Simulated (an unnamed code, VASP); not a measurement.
# Timings for CuCd16S16: PBE, PBE0 and more

The system is a supercell of composition CuCd16S16 with a charge of +1 per cell. A run at the PBE0 level (33 atoms, 1×1×1 k mesh) finished in 2.3 min in VASP, on one NVIDIA H100 GPU and 1 MPI rank on an AMD EPYC 7R13 (Zen 3).

Cell: 33 atoms, edges of 8.328, 8.328 and 13.535 Å, angles of 90°, 90° and 120°, 24.63 Å³ per atom. Single points with forces and stress, run with VASP 6.6.1. Settings: plane waves to 520 eV with PAW (Cd, Cu, S); a 1×1×1 k mesh; no spin polarisation.
- PBE: 2.6 min with 1 MPI rank on an AMD EPYC 9R45 (Zen 5); largest force 0.029 eV/Å
- PBE0 (PRECFOCK = Fast): 2.3 min on one NVIDIA H100 GPU and 1 MPI rank on an AMD EPYC 7R13 (Zen 3); largest force 0.163 eV/Å

No ratio is drawn from the two times, since the runs differ in hardware. The time of PBE0 includes a first step with PBE, which took 50 s. A busy host probably lengthened the run of PBE0.

Cell: 33 atoms, edges of 8.328, 8.328 and 13.535 Å, angles of 90°, 90° and 120°, 24.63 Å³ per atom. Its atoms' positions may differ from those above. Single points with forces, run with the unnamed code. Settings: no spin polarisation. Each one ran with 8 threads of an Arm Neoverse V1.
- PBE (plane waves to 420 eV with PAW (an earlier set); 2×2×2 shifted mesh): gap 1.86 eV, largest force 0.167 eV/Å
- r²SCAN (plane waves to 500 eV with PAW (an earlier set); 1×1×1 shifted mesh): gap 3.22 eV, largest force 0.049 eV/Å

Each step of the PBE0 run was launched with `mpirun -np 1 vasp_gam > vasp.out`.

Each time is the wall time of a single run on a host shared with other jobs, which makes it rough. Other jobs may have used the GPU too. The unnamed code was a development build of December 2026. Gaps lie between the cell's highest filled and lowest empty level on the k mesh. The 1×1×1 mesh is coarse, and a denser one would cost more. The results hold for the settings shown, and need not be converged.
